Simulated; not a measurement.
Timings for SbI3: PBE, CCSD(T) and more

SbI3 has 4 atoms, and is taken here with a charge of +1 and with spin multiplicity 2. A run at the CCSD(T)/def2-SVP level (104 basis functions) needed 36 s, on 4 threads of an Intel Xeon at 2.6 GHz, building on an earlier run. Every run below took under a minute.

Neighbour distances: Sb–I 2.77 Å. Single points, computed with an electronic-structure code. Settings: unrestricted; no search from other starts; core potential; started from an earlier run. Each one ran with 4 threads of an Intel Xeon at 2.6 GHz.

Method     Basis                      Energy (hartree)  Correlation energy (hartree)  Wall time  Notes
PBE-D4     def2-TZVP (200 functions)  −1133.16807       –                             19 s
r²SCAN-D4  def2-TZVP (200 functions)  −1133.63099       –                             14 s
PBE0-D4    def2-TZVP (200 functions)  −1133.23584       –                             23 s
CCSD(T)    def2-SVP (104 functions)   −1129.50456       −0.49821                      36 s       16 frozen orbitals

No ratio to PBE-D4/def2-TZVP is drawn for r²SCAN-D4/def2-TZVP, PBE0-D4/def2-TZVP or CCSD(T)/def2-SVP, because of different settings or a start from an earlier run.

The CCSD(T)/def2-SVP run was launched with:
    dft run in.yaml --threads 4 --pin off --events-out ev --progress --plain --max-ram 3916MiB

Times are wall-clock times, each measured once on a host shared with other jobs, which makes it rough. The program was a development build of December 2026, and later builds may differ in speed. Results belong to these settings; their convergence is not shown here.
